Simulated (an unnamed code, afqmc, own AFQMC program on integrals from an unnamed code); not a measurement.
# How long does CCSD(T) take for CH4BrClOSn?

CH4BrClOSn has 9 atoms, and is taken here with a charge of +1 and with spin multiplicity 2. A run at the CCSD(T)/def2-TZVPP level (258 basis functions) needed 2.0 min in the unnamed code, on one NVIDIA H100 GPU and 1 thread of an AMD EPYC 7R13 (Zen 3).

Neighbour distances include: Sn–Br 2.48 Å, Sn–Cl 2.34 Å, Sn–O 1.96 Å, C–O 1.40 Å. The geometry need not be a minimum. Single points, computed with the unnamed code. Settings: unrestricted; core potential. Each run used one NVIDIA H100 GPU and 1 thread of an AMD EPYC 7R13 (Zen 3).

| Method | Basis | Energy (hartree) | Correlation energy (hartree) | Wall time | Notes |
| --- | --- | --- | --- | --- | --- |
| PBE | def2-TZVP (221 functions) | −3363.47800 | – | 33 s |  |
| r²SCAN | def2-TZVP (221 functions) | −3364.15950 | – | 20 s |  |
| B3LYP | def2-TZVP (221 functions) | −3364.29227 | – | 13 s |  |
| PBE0 | def2-TZVP (221 functions) | −3363.60009 | – | 15 s |  |
| ωB97M-V | def2-TZVP (221 functions) | −3363.90525 | – | 15 s |  |
| B2PLYP | def2-TZVP (221 functions) | −3363.25030 | – | 17 s | 30 frozen orbitals |
| MP2 | def2-QZVPP (475 functions) | −3361.09466 | −0.87342 | 41 s | 30 frozen orbitals |
| CCSD(T) | def2-TZVPP (258 functions) | −3361.05263 | −0.90214 | 2.0 min | 30 frozen orbitals |

No ratio to PBE/def2-TZVP is drawn for the higher levels, because of different settings or searches for a lower state.

The geometry is the same as above. Single point, run with afqmc (an in-house AFQMC program). Settings: def2-SVP (124 functions); unrestricted; 31 correlated electrons; integrals made beforehand. AFQMC/CISD (phaseless, with the CISD trial state; statistical error 0.47 millihartree) result: energy −3360.21593 hartree.

The CCSD(T)/def2-TZVPP run was launched with `dft run in.yaml --threads 1 --pin off --events-out ev --progress --plain --max-ram 16896MiB --backend cuda --devices 0, --max-vram 18GiB`.

Each time is the wall time of a single run on a shared host, where other jobs can slow it. Other jobs may have used the GPU too. The unnamed code was a development build of December 2026, and later builds may differ in speed. Unless noted, its times include a search for a lower state from other starts. Results belong to these settings; their convergence is not shown here.
